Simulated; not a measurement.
# The cost of calculations on CH8AlBSi

CH8AlBSi has 12 atoms, and is taken here as neutral and with spin multiplicity 3, which need not be its ground state. A run at the revPBE0/def2-SVP level (104 basis functions) took 4.2 s, on 2 threads of an Arm Neoverse V2. Every run below took under ten seconds.

Neighbour distances include: Si–C 1.87 Å, Al–C 1.96 Å, Al–B 1.91 Å, Si–H 1.35 to 1.77 Å. No bond of normal length joins CH7AlBSi and H, which come within 1.49 Å. The geometry need not be a minimum. Single point, run with an electronic-structure code. Settings: def2-SVP (104 functions); unrestricted. revPBE0 took 4.2 s on 2 threads of an Arm Neoverse V2. Result: energy −599.11334 hartree.

Another geometry was used too. Neighbour distances include: Si–C 1.82 Å, Al–C 2.05 Å, Al–B 1.98 Å, Si–H 1.28 to 1.74 Å. The geometry need not be a minimum. Single point with forces, computed with an electronic-structure code. Settings: 6-31G* (80 functions); unrestricted; density fitting. ωB97X took 3.3 s on 2 threads of an Arm Neoverse V2. Result: energy −599.38005 hartree, dipole 3.16 D.

The revPBE0/def2-SVP run was launched with `dft run in.yaml --threads 2 --pin off --events-out ev --progress --plain --max-ram 4352MiB`.

Times are wall-clock times, each measured once on a host shared with other jobs, which makes it rough. The times of the program are those of a development build of December 2026. Unless noted, its times include a search for a lower state from other starts. The results hold for the settings shown, and need not be converged.
